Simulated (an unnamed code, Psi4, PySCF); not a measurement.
# CdBr2 at 13 levels of theory: results, times and hardware

CdBr2 (SMILES [Br][Cd][Br]) has 3 atoms, and is taken here as neutral and with spin multiplicity 1. A run at the CCSD(T)/def2-TZVPP level (152 basis functions) took 7.0 s in the unnamed code, on 4 threads of an Arm Neoverse V2.

Neighbour distances: Cd–Br 2.40 Å. Single points, computed with the unnamed code. Settings: core potential. Hardware for each run: 4 threads of an Arm Neoverse V2.

| Method | Basis | Energy (hartree) | Correlation energy (hartree) | HOMO–LUMO gap (eV) | Dipole (D) | Wall time | Notes |
| --- | --- | --- | --- | --- | --- | --- | --- |
| BLYP-D4 | def2-TZVPP (152 functions) | −5316.20362 | – | 3.87 | – | 1.0 s |  |
| revPBE-D4 | def2-TZVPP (152 functions) | −5315.80057 | – | 4.06 | – | 0.90 s |  |
| B97M-V | def2-TZVPP (152 functions) | −5315.25751 | – | 4.53 | – | 3.5 s |  |
| r²SCAN-D4 | def2-TZVPP (152 functions) | −5316.21929 | – | 4.53 | 0.01 | 2.4 s | also forces |
| CAM-B3LYP-D4 | def2-TZVPP (152 functions) | −5316.41290 | – | 8.30 | – | 1.6 s |  |
| HSE06-D4 | def2-TZVPP (152 functions) | −5315.60032 | – | 5.34 | – | 1.4 s |  |
| PBE0-D4 | def2-TZVPP (152 functions) | −5315.59221 | – | 6.10 | – | 1.4 s |  |
| B2PLYP | def2-TZVPP (152 functions) | −5315.34243 | – | – | – | 2.3 s | 18 frozen orbitals |
| MP2 | def2-QZVPP (266 functions) | −5313.89426 | −1.96518 | – | – | 5.5 s | 18 frozen orbitals |
| RPA@PBE | def2-TZVPP (152 functions) | −5313.49504 | −1.72151 | – | – | 2.0 s | 18 frozen orbitals |
| CCSD(T) | def2-TZVPP (152 functions) | −5313.08442 | −1.25745 | – | – | 7.0 s | 18 frozen orbitals |

On like hardware and at like settings, B2PLYP/def2-TZVPP took about 2.3 times as long as BLYP-D4/def2-TZVPP, RPA@PBE/def2-TZVPP about 2.0 times and CCSD(T)/def2-TZVPP about 7.0 times. No ratio to BLYP-D4/def2-TZVPP is drawn for r²SCAN-D4/def2-TZVPP or MP2/def2-QZVPP, since the runs differ in settings.

Neighbour distances: Cd–Br 2.40 Å. Single points, computed with PySCF 2.14.0. Settings: def2-TZVPP (152 functions); core potential. Each run used 1 thread of an Arm Neoverse V1.

| Method | Energy (hartree) | Correlation energy (hartree) | HOMO–LUMO gap (eV) | Notes |
| --- | --- | --- | --- | --- |
| PBE-D4 | −5315.42093 | – | 4.01 |  |
| r²SCAN-D4 | −5316.21929 | – | 4.53 |  |
| PBE0-D4 | −5315.59229 | – | 6.10 |  |
| B2PLYP | −5315.34244 | – | – | 18 frozen orbitals |
| MP2 | −5313.06928 | −1.24230 | – | 18 frozen orbitals |

No ratio to PBE-D4 is drawn for the higher levels, since the runs differ in settings.

Neighbour distances: Cd–Br 2.40 Å. Single points, run with Psi4 1.11. Settings: density fitting; core potential. Hardware for each run: 2 threads of an Intel Xeon Platinum 8259CL (Cascade Lake).

| Method | Basis | Energy (hartree) | Correlation energy (hartree) | HOMO–LUMO gap (eV) | Notes |
| --- | --- | --- | --- | --- | --- |
| PBE-D4 | def2-TZVPP (152 functions) | −5315.42105 | – | 4.01 |  |
| r²SCAN-D4 | def2-TZVPP (152 functions) | −5316.21946 | – | 4.53 |  |
| ωB97M-V | def2-TZVPP (152 functions) | −5315.84193 | – | 10.13 |  |
| MP2 | def2-QZVPP (266 functions) | −5313.89375 | −1.96476 | – | 18 frozen orbitals; density fitting for correlation |
| CCSD(T) | def2-TZVPP (152 functions) | −5313.08514 | −1.25825 | – | 18 frozen orbitals; density fitting for correlation |

No ratio to PBE-D4/def2-TZVPP is drawn for the higher levels, since the runs differ in settings.

The CCSD(T)/def2-TZVPP (unnamed code) run was launched with `dft run in.yaml --threads 4 --pin off --events-out ev --progress --plain --max-ram 10444MiB`.

Times are wall-clock times, each measured once on a shared host, where other jobs can slow it. The unnamed code was a development build of December 2026, and later builds may differ in speed. Unless noted, its times include a search for a lower state from other starts. Results belong to these settings; their convergence is not shown here.
